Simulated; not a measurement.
How long does CCSD(T) take for Pb5?

Pb5 has 5 atoms, and is taken here with a charge of +1 and with spin multiplicity 2. A run at the CCSD(T)/def2-SVP level (130 basis functions) needed 4.2 min, on 4 threads of an Arm Neoverse V1, building on an earlier run. Every run below took under five minutes.

Neighbour distances: Pb–Pb 2.92 to 3.06 Å. Single points, run with an electronic-structure code. Settings: unrestricted; no search from other starts; core potential; started from an earlier run. Each one ran with 4 threads of an Arm Neoverse V1.

Method     Basis                      Energy (hartree)  Correlation energy (hartree)  Wall time  Notes
PBE-D4     def2-TZVP (250 functions)  −964.51183        –                             12 s       also forces
r²SCAN-D4  def2-TZVP (250 functions)  −964.77560        –                             70 s
HF         def2-TZVP (250 functions)  −959.09998        –                             45 s
BHLYP-D4   def2-TZVP (250 functions)  −963.73120        –                             2.3 min
HSE06-D4   def2-TZVP (250 functions)  −964.33580        –                             36 s
PBE0-D4    def2-TZVP (250 functions)  −964.33657        –                             1.8 min
MP2        def2-TZVP (250 functions)  −961.10158        −2.00160                      50 s       20 frozen orbitals
CCSD(T)    def2-SVP (130 functions)   −959.60755        −0.53059                      4.2 min    20 frozen orbitals

No ratio to PBE-D4/def2-TZVP is drawn for the higher levels, since the runs differ in settings. ⟨S²⟩ of the unrestricted determinant reaches 1.72, against 0.75 for a pure spin state. The T1 diagnostic reaches 0.046, so coupled cluster is less dependable here than usual.

The CCSD(T)/def2-SVP run was launched with:
    dft run in.yaml --threads 4 --pin off --events-out ev --progress --plain --max-ram 4787MiB

Times are wall-clock times, each measured once on a host shared with other jobs, which makes it rough. The times of the program are those of a development build of December 2026. Results belong to these settings; their convergence is not shown here.
